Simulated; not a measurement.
# What r²SCAN and CCSD(T) cost for C3H7BCa

C3H7BCa has 12 atoms, and is taken here as neutral and with spin multiplicity 1. A run at the CCSD(T)/def2-SVP level (115 basis functions) finished in 16 s, on 2 threads of an Arm Neoverse V1.

Neighbour distances include: Ca–C 2.64 to 3.11 Å, Ca–B 2.67 Å, C–C 1.35 Å, B–C 1.47 to 1.59 Å. Single points, run with an electronic-structure code. Each one ran with 2 threads of an Arm Neoverse V1.
- PBE0 (def2-TZVPD, 247 functions; also forces): 11 s; energy −820.61531 hartree, HOMO–LUMO gap 4.23 eV, dipole 2.28 D
- MP2 (def2-TZVPP, 258 functions; 9 frozen orbitals): 9.0 s; energy −819.96289 hartree, correlation energy −0.82759 hartree
- CCSD(T) (def2-SVP, 115 functions; 9 frozen orbitals): 16 s; energy −819.61018 hartree, correlation energy −0.71794 hartree

No ratio to PBE0/def2-TZVPD is drawn for MP2/def2-TZVPP or CCSD(T)/def2-SVP, since the runs differ in settings.

Another geometry was used too. Neighbour distances include: Ca–C 2.42 to 3.11 Å, Ca–B 2.30 Å, C–C 1.34 Å, B–C 1.47 to 1.58 Å. Single point, run with an electronic-structure code. Settings: def2-SVP (115 functions); no search from other starts. r²SCAN-D4 took 2.8 s on 2 threads of an Arm Neoverse V1. Result: energy −820.57671 hartree.

The CCSD(T)/def2-SVP run was launched with `dft run input.yaml --threads 2 --pin off --max-ram 4350MiB --events-out events.jsonl --progress --plain --runs-dir runs`.

Each time is the wall time of a single run on a shared host, where other jobs can slow it. The program was a development build of December 2026, and later builds may differ in speed. Unless noted, its times include a search for a lower state from other starts. Results belong to these settings; their convergence is not shown here.
